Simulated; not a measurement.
# What PBE and HSE06 cost for Si15C15S

The system is a supercell of composition Si15C15S with a charge of +1 per cell. A run at the HSE06 level (31 atoms, 1×1×1 shifted k mesh) took 25 s, on one NVIDIA H100 GPU and 2 threads of an AMD EPYC 7R13 (Zen 3), building on an earlier run.

Cell: 31 atoms, edges of 7.586 Å, angles of 109.5°, 10.84 Å³ per atom. Single points with forces, computed with an electronic-structure code. Settings: a 1×1×1 shifted k mesh; spin-polarised; total moment held. Hardware for each run: one NVIDIA H100 GPU and 2 threads of an AMD EPYC 7R13 (Zen 3).
- LDA (plane waves to 420 eV with PAW (an earlier set)): 2.2 s; gap 0.21 eV, largest force 0.146 eV/Å, net moment 3.00 μB
- PBE (plane waves to 550 eV with PAW (an earlier set)): 2.0 s; gap 0.54 eV, largest force 0.002 eV/Å, net moment 3.00 μB
- r²SCAN (plane waves to 500 eV with PAW (an earlier set)): 2.8 s; gap 1.19 eV, largest force 0.325 eV/Å, net moment 3.00 μB
- HSE06 (plane waves to 420 eV with PAW (an earlier set); started from an earlier run; also populations, field gradients and analysis of states): 25 s; largest force 0.319 eV/Å

No ratio to PBE is drawn for r²SCAN or HSE06, since the runs differ in settings. At one k point in this cell, the results of HSE06 may be off.

Each time is the wall time of a single run on a host shared with other jobs, which makes it rough. Other jobs may have used the GPU too. The times of the program are those of a development build of December 2026. With spin, its times can include a search for a lower state. Gaps lie between the cell's highest filled and lowest empty level on the k mesh. The 1×1×1 mesh is coarse, and a denser one would cost more. Results belong to these settings; their convergence is not shown here.
